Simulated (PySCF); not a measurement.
Timings for C2H3F3Ge: PBE, B3LYP and more

C2H3F3Ge (SMILES FC(F)=[C](F)[GeH3]) has 9 atoms, and is taken here as neutral and with spin multiplicity 1. An NMR calculation at the B3LYP/pcSseg-2 level (285 basis functions) needed 36 s in PySCF, on 1 thread of an Arm Neoverse V2. Every run below took under a minute.

Neighbour distances: Ge–C 1.95 Å, C–F 1.31 to 1.34 Å, C–C 1.33 Å, Ge–H 1.53 to 1.54 Å. NMR calculations, computed with PySCF 2.14.0 (with in-house routines). Settings: pcSseg-2 (285 functions); density fitting. Each one ran with 1 thread of an Arm Neoverse V2.

Method   Mean C shielding (ppm)  Mean H shielding (ppm)  HOMO–LUMO gap (eV)  Wall time
OPBE     37.4                    26.84                   5.16                43 s
PBE      25.8                    26.73                   5.06                43 s
B3LYP    23.7                    27.02                   6.84                36 s
PBE0     30.9                    26.87                   7.31                35 s
ωB97X-D  30.0                    27.03                   10.96               52 s

With matching settings and hardware, PBE0 took about 0.81 times as long as PBE. A ratio under one can come from fewer iterations or a quieter host.

Each time is the wall time of a single run on a shared host, where other jobs can slow it. The results hold for the settings shown, and need not be converged.
